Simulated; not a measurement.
# MoIr2: results and run times by method

The system is a crystal of composition MoIr2. A run at the r²SCAN level (3 atoms, 16×16×16 k mesh) needed 53 s, on 1 thread of an Intel Xeon Platinum 8488C (Sapphire Rapids).

Cell: 3 atoms, space group Immm, edges of 4.795 Å, angles of 146.8°, 131.9° and 59.7°, 14.84 Å³ per atom. Single points with forces and stress, computed with an electronic-structure code. Settings: a 16×16×16 k mesh; no spin polarisation. Each run used 1 thread of an Intel Xeon Platinum 8488C (Sapphire Rapids).
- PBE (plane waves to 420 eV with PAW; also bands on a path, DOS, Bader charges and populations): 81 s; no gap, pressure 0.0 GPa, largest force 0.000 eV/Å
- r²SCAN (plane waves to 500 eV with PAW): 53 s; no gap, pressure −5.7 GPa, largest force 0.032 eV/Å

No cost ratio is given, since the runs differ in settings.

Starting cell: 3 atoms, space group Immm, edges of 4.879 Å, angles of 146.6°, 131.4° and 60.3°, 15.84 Å³ per atom. Relaxation of cell and atoms, run with an electronic-structure code. Settings: plane waves to 500 eV with PAW; an 8×8×8 k mesh; no spin polarisation. r²SCAN took 82 s on 1 thread of an Arm Neoverse V1. Result: relaxed volume 14.59 Å³/atom, no gap.

The r²SCAN (single point) run was launched with `dft run input.yaml --threads 1 --pin off --max-ram 2560MiB --backend cpu --events-out ev --progress --plain --runs-dir out`.

Each time is the wall time of a single run on a host shared with other jobs, which makes it rough. The program was a development build of December 2026, and later builds may differ in speed. The results hold for the settings shown, and need not be converged.
